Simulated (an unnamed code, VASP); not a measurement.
# What PBE and r²SCAN cost for Cs2Na6TlBi

The system is a crystal of composition Cs2Na6TlBi. A run at the r²SCAN level (10 atoms, 6×6×6 k mesh) took 11 min in VASP, with 1 MPI rank on an Intel Xeon Platinum 8559C (Emerald Rapids).

Cell: 10 atoms, space group Fm-3m, edges of 7.436 Å, angles of 60°, 29.08 Å³ per atom. Single points with forces and stress, computed with VASP 6.6.1. Settings: plane waves to 520 eV with PAW (Bi_d, Cs_sv, Na_pv, Tl_d); no spin polarisation.

| Method | k mesh | Gap (eV) | Pressure (GPa) | Largest force (eV/Å) | Wall time | Hardware | Notes |
| --- | --- | --- | --- | --- | --- | --- | --- |
| PBE | 3×3×3 | none | 14.3 | 3.215 | 4.2 min | 1 MPI rank, Intel Xeon Platinum 8488C (Sapphire Rapids) | symmetry off; also fields on a grid |
| r²SCAN | 6×6×6 | none | 13.9 | 3.282 | 11 min | 1 MPI rank, Intel Xeon Platinum 8559C (Emerald Rapids) | also populations |

No ratio is drawn from the two times, since the runs differ in hardware and settings. The forces show that the atoms are well away from equilibrium. The time of r²SCAN includes a first step with PBE, which took 2.9 min.

The starting cell is the same as above. Relaxation of cell and atoms, run with the unnamed code. Further output: DOS, Bader charges, populations and fields on a grid. Settings: plane waves to 500 eV with PAW; a 6×6×6 k mesh; no spin polarisation; started from an earlier run. r²SCAN result: relaxed volume 45.87 Å³/atom, no gap.

Each step of the r²SCAN (VASP) run was launched with `mpirun -np 1 vasp_std > vasp.out`.

Times are wall-clock times, each measured once on a shared host, where other jobs can slow it. The unnamed code was a development build of December 2026. Results belong to these settings; their convergence is not shown here.
